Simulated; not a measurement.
C2H4BF at 6 levels of theory: results, times and hardware

C2H4BF has 8 atoms, and is taken here as neutral and with spin multiplicity 1. A run at the CCSD(T)/def2-TZVPP level (180 basis functions) finished in 46 s, on 2 threads of an Arm Neoverse V1. Every run below took under a minute.

Neighbour distances: C–F 1.40 Å, C–C 1.51 Å, B–C 1.58 Å, C–H 1.09 to 1.10 Å. Single points, computed with an electronic-structure code. Settings: def2-TZVPP (180 functions). Hardware for each run: 2 threads of an Arm Neoverse V1.

Method     Energy (hartree)  Correlation energy (hartree)  HOMO–LUMO gap (eV)  Wall time  Notes
PBE-D4     −203.00333        –                             –                   1.7 s
r²SCAN-D4  −203.13527        –                             –                   3.3 s
B3LYP-D4   −203.26651        –                             –                   2.2 s
PBE0-D4    −203.02037        –                             4.29                2.3 s
ωB97M-V    −203.17513        –                             –                   7.0 s
CCSD(T)    −202.86187        −0.72139                      –                   46 s       4 frozen orbitals

At the same numerical settings on the same kind of machine, r²SCAN-D4 took about 1.9 times as long as PBE-D4, ωB97M-V about 4.1 times and CCSD(T) about 27 times.

The CCSD(T) run was launched with:
    dft run in.yaml --threads 2 --pin off --events-out ev --progress --plain --max-ram 4352MiB

Each time is the wall time of a single run on a host shared with other jobs, which makes it rough. The times of the program are those of a development build of December 2026. Unless noted, its times include a search for a lower state from other starts. The results hold for the settings shown, and need not be converged.
